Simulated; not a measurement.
# The cost of calculations on C4H9NSe

C4H9NSe (SMILES C[Se]CCC=N) has 15 atoms, and is taken here as neutral and with spin multiplicity 1. A run at the CCSD(T)/def2-SVP level (147 basis functions) took 39 s, on 4 threads of an Arm Neoverse V1. Every run below took under a minute.

Neighbour distances include: C–Se 1.95 to 1.97 Å, C–N 1.27 Å, C–C 1.50 to 1.53 Å, N–H 1.03 Å. Single points, computed with an electronic-structure code. Each run used 4 threads of an Arm Neoverse V1.

| Method | Basis | Energy (hartree) | Correlation energy (hartree) | Wall time | Notes |
| --- | --- | --- | --- | --- | --- |
| MP2 | def2-TZVPP (329 functions) | −2612.22382 | −1.16405 | 10 s | 14 frozen orbitals |
| CCSD(T) | def2-SVP (147 functions) | −2611.57810 | −1.05559 | 39 s | 14 frozen orbitals |

No cost ratio is given, since the runs differ in settings.

Another geometry was used too. Neighbour distances include: C–Se 1.95 to 1.97 Å, C–N 1.25 Å, C–C 1.49 to 1.52 Å, N–H 1.02 Å. Single point, run with an electronic-structure code. Settings: def2-SVP (147 functions); no search from other starts. r²SCAN-D4 took 2.2 s on 4 threads of an Arm Neoverse V1. Result: energy −2613.53418 hartree.

The CCSD(T)/def2-SVP run was launched with `dft run input.yaml --threads 4 --pin off --max-ram 7830MiB --events-out events.jsonl --progress --plain --runs-dir runs`.

Each time is the wall time of a single run on a host shared with other jobs, which makes it rough. The times of the program are those of a development build of December 2026. Unless noted, its times include a search for a lower state from other starts. The results hold for the settings shown, and need not be converged.
